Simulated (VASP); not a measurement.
Timings for NaI3: PBEsol and r²SCAN

The system is a crystal of composition NaI3. A run at the r²SCAN level (8 atoms, 3×3×3 k mesh) finished in 9.0 min in VASP, with 1 MPI rank on an Intel Xeon. Every run below took under ten minutes.

Cell: 8 atoms, space group P6_3/mcm, edges of 7.165, 7.165 and 6.532 Å, angles of 90°, 90° and 120°, 36.30 Å³ per atom. Single points with forces and stress, run with VASP 6.6.1. Settings: a 3×3×3 k mesh.

Method  Basis                   Gap (eV)  Pressure (GPa)  Largest force (eV/Å)  Wall time  Hardware                                         Notes
PBEsol  PAW (I, Na_pv), 520 eV  none      2.6             1.219                 97 s       1 MPI rank, Intel Xeon 6975P-C (Granite Rapids)  no spin polarisation
r²SCAN  PAW (I, Na_pv), 550 eV  none      3.8             1.320                 9.0 min    1 MPI rank, Intel Xeon                           spin-polarised; also populations and fields on a grid

No cost ratio is given, since the runs differ in hardware and settings. The forces show that the atoms are well away from equilibrium. The time of r²SCAN includes a first step with PBE, which took 3.0 min.

Each step of the r²SCAN run was launched with:
    mpirun -np 1 vasp_std > vasp.out

Times are wall-clock times, each measured once on a shared host, where other jobs can slow it. Results belong to these settings; their convergence is not shown here.
